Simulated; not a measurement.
# C5H7NSi2: results and run times by method

C5H7NSi2 (SMILES N#CC1=C([SiH3])C=C[SiH2]1) has 15 atoms, and is taken here as neutral and with spin multiplicity 1. A run at the r²SCAN-D4/def2-SVP level (155 basis functions) took 3.3 s, on 2 threads of an Intel Xeon at 2.7 GHz. Every run below took under ten seconds.

Neighbour distances include: Si–C 1.88 to 1.90 Å, C–N 1.15 Å, C–C 1.34 to 1.46 Å, Si–H 1.46 to 1.47 Å. Single points, run with an electronic-structure code. Each one ran with 2 threads of an Intel Xeon at 2.7 GHz.
- r²SCAN-D4 (def2-SVP, 155 functions; no search from other starts): 3.3 s; energy −827.85511 hartree, HOMO–LUMO gap 2.93 eV
- HF (STO-3G, 55 functions): 0.53 s; energy −816.00104 hartree

No ratio is drawn from the two times, since the runs differ in settings.

The r²SCAN-D4/def2-SVP run was launched with `dft run input.yaml --threads 2 --pin off --max-ram 5220MiB --events-out events.jsonl --progress --plain --runs-dir runs`.

Each time is the wall time of a single run on a host shared with other jobs, which makes it rough. The program was a development build of December 2026, and later builds may differ in speed. Unless noted, its times include a search for a lower state from other starts. The results hold for the settings shown, and need not be converged.
